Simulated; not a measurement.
# C4H8Si at 3 levels of theory: results, times and hardware

C4H8Si (SMILES CCC#C[SiH3]) has 13 atoms, and is taken here as neutral and with spin multiplicity 1. A run at the CCSD(T)/def2-SVP level (114 basis functions) took 27 s, on 2 threads of an Intel Xeon at 2.5 GHz (Skylake/Cascade Lake). Every run below took under a minute.

Neighbour distances: Si–C 1.83 Å, C–C 1.23 to 1.54 Å, Si–H 1.50 Å, C–H 1.11 Å. Single points, run with an electronic-structure code. Hardware for each run: 2 threads of an Intel Xeon at 2.5 GHz (Skylake/Cascade Lake).

| Method | Basis | Energy (hartree) | Correlation energy (hartree) | Wall time | Notes |
| --- | --- | --- | --- | --- | --- |
| MP2 | def2-TZVPP (278 functions) | −445.85929 | −0.77817 | 26 s | 9 frozen orbitals |
| CCSD(T) | def2-SVP (114 functions) | −445.53053 | −0.72288 | 27 s | 9 frozen orbitals |

No cost ratio is given, since the runs differ in settings.

Another geometry was used too. Neighbour distances: Si–C 1.84 Å, C–C 1.21 to 1.53 Å, Si–H 1.47 Å, C–H 1.09 Å. Single point, run with an electronic-structure code. Settings: def2-SVP (114 functions); no search from other starts. r²SCAN-D4 took 5.1 s on 2 threads of an Intel Xeon at 2.5 GHz (Skylake/Cascade Lake). Result: energy −446.33632 hartree, HOMO–LUMO gap 6.43 eV.

The CCSD(T)/def2-SVP run was launched with `dft run input.yaml --threads 2 --pin off --max-ram 5220MiB --events-out events.jsonl --progress --plain --runs-dir runs`.

Each time is the wall time of a single run on a shared host, where other jobs can slow it. The times of the program are those of a development build of December 2026. Unless noted, its times include a search for a lower state from other starts. Results belong to these settings; their convergence is not shown here.
